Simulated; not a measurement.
The cost of calculations on NiN4H12

NiN4H12 has 17 atoms, and is taken here with a charge of +1 and with spin multiplicity 2. A run at the PBE0-D4/def2-TZVP level (241 basis functions) finished in 9.0 s, on 4 threads of an Intel Xeon Platinum 8375C (Ice Lake).

Neighbour distances: Ni–N 1.95 Å, N–H 1.03 Å. Single points, computed with an electronic-structure code. Settings: def2-TZVP (241 functions); unrestricted; no search from other starts. Hardware for each run: 4 threads of an Intel Xeon Platinum 8375C (Ice Lake).

Method     Energy (hartree)  Wall time  Notes
PBE-D4     −1734.04386       5.0 s      started from an earlier run
r²SCAN-D4  −1734.41264       7.5 s      started from an earlier run
PBE0-D4    −1734.05004       9.0 s

No ratio to PBE-D4 is drawn for r²SCAN-D4 or PBE0-D4, because of different settings or a start from an earlier run.

The PBE0-D4 run was launched with:
    dft run in.yaml --threads 4 --pin off --events-out ev --progress --plain --max-ram 8704MiB

Each time is the wall time of a single run on a host shared with other jobs, which makes it rough. The program was a development build of December 2026, and later builds may differ in speed. The results hold for the settings shown, and need not be converged.
